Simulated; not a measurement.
# The cost of calculations on C2H4AlF3O

C2H4AlF3O has 11 atoms, and is taken here as neutral and with spin multiplicity 1. A run at the CCSD(T)/def2-SVP level (122 basis functions) took 29 s, on 2 threads of an Arm Neoverse V2. Every run below took under a minute.

Neighbour distances include: Al–F 2.22 Å, Al–O 1.75 Å, C–F 1.32 to 1.40 Å, C–O 1.37 Å. Single points, computed with an electronic-structure code. Hardware for each run: 2 threads of an Arm Neoverse V2.
- PBE0 (def2-SVPD, 188 functions; also forces): 8.4 s; energy −694.88378 hartree, HOMO–LUMO gap 7.53 eV, dipole 1.45 D
- MP2 (def2-TZVPP, 284 functions; 11 frozen orbitals): 9.6 s; energy −694.79843 hartree, correlation energy −1.38321 hartree
- CCSD(T) (def2-SVP, 122 functions; 11 frozen orbitals): 29 s; energy −693.90381 hartree, correlation energy −1.12768 hartree

No ratio to PBE0/def2-SVPD is drawn for MP2/def2-TZVPP or CCSD(T)/def2-SVP, since the runs differ in settings.

The CCSD(T)/def2-SVP run was launched with `dft run input.yaml --threads 2 --pin off --max-ram 5220MiB --events-out events.jsonl --progress --plain --runs-dir runs`.

Each time is the wall time of a single run on a host shared with other jobs, which makes it rough. The program was a development build of December 2026, and later builds may differ in speed. Unless noted, its times include a search for a lower state from other starts. Results belong to these settings; their convergence is not shown here.
